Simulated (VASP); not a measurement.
# AuSi2: results and run times by method

The system is a crystal of composition AuSi2. A run at the r²SCAN level (3 atoms, 8×8×6 k mesh) finished in 3.1 min in VASP, with 1 MPI rank on an AMD EPYC (Zen 3). Every run below took under five minutes.

Starting cell: 3 atoms, space group P6/mmm, edges of 3.344, 3.344 and 5.607 Å, angles of 90°, 90° and 120°, 18.10 Å³ per atom. Relaxation of cell and atoms, run with VASP 6.6.1. Settings: plane waves to 500 eV with PAW (Au, Si); a 7×7×4 k mesh; no spin polarisation. PBE took 2.7 min with 1 MPI rank on an Intel Xeon (Emerald Rapids). Result: relaxed volume 18.07 Å³/atom, no gap.

Another cell: 3 atoms, space group P6/mmm, edges of 3.602, 3.602 and 4.038 Å, angles of 90°, 90° and 120°, 15.13 Å³ per atom. Single point with forces, stress and fields on a grid, run with VASP 6.6.1. Settings: plane waves to 550 eV with PAW (Au, Si); an 8×8×6 k mesh; no spin polarisation. r²SCAN took 3.1 min with 1 MPI rank on an AMD EPYC (Zen 3). Result: no gap, pressure 32.8 GPa, largest force 0.007 eV/Å.

The time of r²SCAN includes a first step with PBE, which took 40 s.

Each step of the r²SCAN run was launched with `mpirun -np 1 vasp_std > vasp.out`.

Each time is the wall time of a single run on a shared host, where other jobs can slow it. Results belong to these settings; their convergence is not shown here.
